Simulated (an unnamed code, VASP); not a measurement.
# W18 at 2 levels of theory: results, times and hardware

The system is an interface cell of composition W18. A relaxation of the atoms and part of the cell at the r²SCAN+rVV10 level (18 atoms, 12×12×4 k mesh) took 3.7 min in the unnamed code, on 4 threads of an Intel Xeon 6975P-C (Granite Rapids).

Starting cell: 18 atoms, edges of 4.471, 4.471 and 17.041 Å, angles of 90°, 90° and 120°. Relaxation of the atoms and part of the cell, run with the unnamed code. Further output: fields on a grid. Settings: plane waves to 500 eV with PAW (an earlier set); a 12×12×4 k mesh; no spin polarisation. r²SCAN+rVV10 took 3.7 min on 4 threads of an Intel Xeon 6975P-C (Granite Rapids). Result: no gap.

Another structure of this composition: 18 atoms, edges of 4.502, 4.502 and 18.866 Å, angles of 90°, 90° and 120°. Single point with forces and stress, computed with VASP 6.6.1. Settings: plane waves to 400 eV with PAW (W_sv); a 9×9×3 k mesh; no spin polarisation; PBE with 1 MPI rank on an AMD EPYC (Zen 5). Result: no gap, largest force 0.007 eV/Å.

The r²SCAN+rVV10 run was launched with `dft run input.yaml --threads 4 --pin off --max-ram 10240MiB --backend cpu --events-out ev --progress --plain --runs-dir out`.

Each time is the wall time of a single run on a host shared with other jobs, which makes it rough. The times of the unnamed code are those of a development build of December 2026. The results hold for the settings shown, and need not be converged.
